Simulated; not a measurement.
# How long does CCSD(T) take for C4H7NOSi?

C4H7NOSi (SMILES N#CC1([SiH3])COC1) has 14 atoms, and is taken here as neutral and with spin multiplicity 1. A run at the CCSD(T)/def2-SVP level (137 basis functions) needed 39 s, on 2 threads of an Arm Neoverse V2. Every run below took under a minute.

Neighbour distances include: Si–C 1.92 Å, C–O 1.43 Å, C–N 1.16 Å, C–C 1.45 to 1.57 Å. Single points, computed with an electronic-structure code. Each run used 2 threads of an Arm Neoverse V2.
- MP2 (def2-TZVPP, 326 functions; 11 frozen orbitals): 15 s; energy −575.04168 hartree, correlation energy −1.19123 hartree
- CCSD(T) (def2-SVP, 137 functions; 11 frozen orbitals): 39 s; energy −574.47975 hartree, correlation energy −1.05979 hartree

No cost ratio is given, since the runs differ in settings.

Another geometry was used too. Neighbour distances include: Si–C 1.92 Å, C–O 1.42 Å, C–N 1.15 Å, C–C 1.43 to 1.54 Å. Single point, run with an electronic-structure code. Settings: def2-SVP (137 functions); no search from other starts. r²SCAN-D4 took 3.3 s on 2 threads of an Arm Neoverse V2. Result: energy −575.53505 hartree, HOMO–LUMO gap 5.93 eV.

The CCSD(T)/def2-SVP run was launched with `dft run input.yaml --threads 2 --pin off --max-ram 5220MiB --events-out events.jsonl --progress --plain --runs-dir runs`.

Each time is the wall time of a single run on a host shared with other jobs, which makes it rough. The times of the program are those of a development build of December 2026. Unless noted, its times include a search for a lower state from other starts. The results hold for the settings shown, and need not be converged.
